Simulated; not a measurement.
# What PBE and G₀W₀@PBE cost for CaBr2

The system is a crystal of composition CaBr2. A run at the G₀W₀@PBE level (3 atoms, 6×6×4 k mesh) needed 1.9 min, on one NVIDIA H100 GPU and 2 threads of an AMD EPYC 7R13 (Zen 3). Every run below took under five minutes.

Cell: 3 atoms, space group P-3m1, edges of 4.220, 4.220 and 6.252 Å, angles of 90°, 90° and 120°, 32.13 Å³ per atom. Single points, run with an electronic-structure code. Settings: no spin polarisation.

| Method | Basis | k mesh | Gap (eV) | Pressure (GPa) | Largest force (eV/Å) | Wall time | Hardware | Notes |
| --- | --- | --- | --- | --- | --- | --- | --- | --- |
| PBE | PAW, 420 eV | 6×6×4 | 4.43 | 1.4 | 0.019 | 0.46 s | 4 threads, Intel Xeon 6975P-C (Granite Rapids) | also forces and stress |
| r²SCAN | PAW, 500 eV | 12×12×4 | 4.97 | 0.7 | 0.011 | 9.6 s | 2 threads, Arm Neoverse V1 | also forces, stress and bands on a path |
| HF | PAW, 420 eV | 6×6×4 | 12.46 | 4.3 | 0.215 | 1.8 min | 2 threads, Arm Neoverse V1 | also forces, stress and bands on a path |
| HSE06 | PAW, 420 eV | 6×6×4 | 5.75 | 1.0 | 0.042 | 84 s | 2 threads, Arm Neoverse V1 | also forces, stress and bands on a path |
| PBE0 | PAW, 420 eV | 6×6×4 | 6.49 | 1.0 | 0.043 | 85 s | 2 threads, Arm Neoverse V1 | also forces, stress and bands on a path |
| G₀W₀@LDA | PAW, 420 eV | 6×6×2 | 6.64 | – | – | 2.8 min | 2 threads, Intel Xeon 6975P-C (Granite Rapids) | 362 empty bands; screening to 140 eV; contour deformation |
| G₀W₀@PBE | PAW, 420 eV | 6×6×4 | 6.93 | – | – | 1.9 min | 1 × NVIDIA H100 + 2 threads, AMD EPYC 7R13 (Zen 3) | 1025 empty bands; screening to 260 eV; contour deformation |
| G₀W₀@r²SCAN | PAW, 500 eV | 6×6×4 | 7.23 | – | – | 92 s | 1 × NVIDIA H100 + 2 threads, AMD EPYC 7R13 (Zen 3) | 528 empty bands; screening to 180 eV; contour deformation |

On like hardware and at like settings, PBE0 took about 0.77 times as long as HF. A ratio under one can come from fewer iterations or a quieter host. No ratio to HF is drawn for G₀W₀@LDA, G₀W₀@PBE or G₀W₀@r²SCAN, since the runs differ in hardware and settings. The gap is 1.32 eV wider with HSE06 than with PBE. The 6.64 eV of G₀W₀@LDA is a quasiparticle gap; its starting point has 4.21 eV.

Starting cell: 3 atoms, space group P-3m1, edges of 4.214, 4.214 and 6.241 Å, angles of 90°, 90° and 120°, 32.00 Å³ per atom. Relaxations of cell and atoms, computed with an electronic-structure code. Settings: a 6×6×4 k mesh; no spin polarisation. Each one ran with 2 threads of an Arm Neoverse V1.

| Method | Basis | Relaxed volume (Å³/atom) | Gap (eV) | Wall time | Notes |
| --- | --- | --- | --- | --- | --- |
| PBE-D4 | PAW, 420 eV | 32.18 | 4.43 | 4.2 s |  |
| r²SCAN+rVV10 | PAW, 500 eV | 32.13 | 4.93 | 23 s | also fields on a grid |

No cost ratio is given, since the runs differ in settings.

The r²SCAN+rVV10 run was launched with `dft run input.yaml --threads 2 --pin off --max-ram 2211MiB --backend cpu --events-out ev --progress --plain --runs-dir out`.

Each time is the wall time of a single run on a shared host, where other jobs can slow it. Other jobs may have used the GPU too. The program was a development build of December 2026, and later builds may differ in speed. Gaps are read on the k mesh, which can miss the band edges. The results hold for the settings shown, and need not be converged.
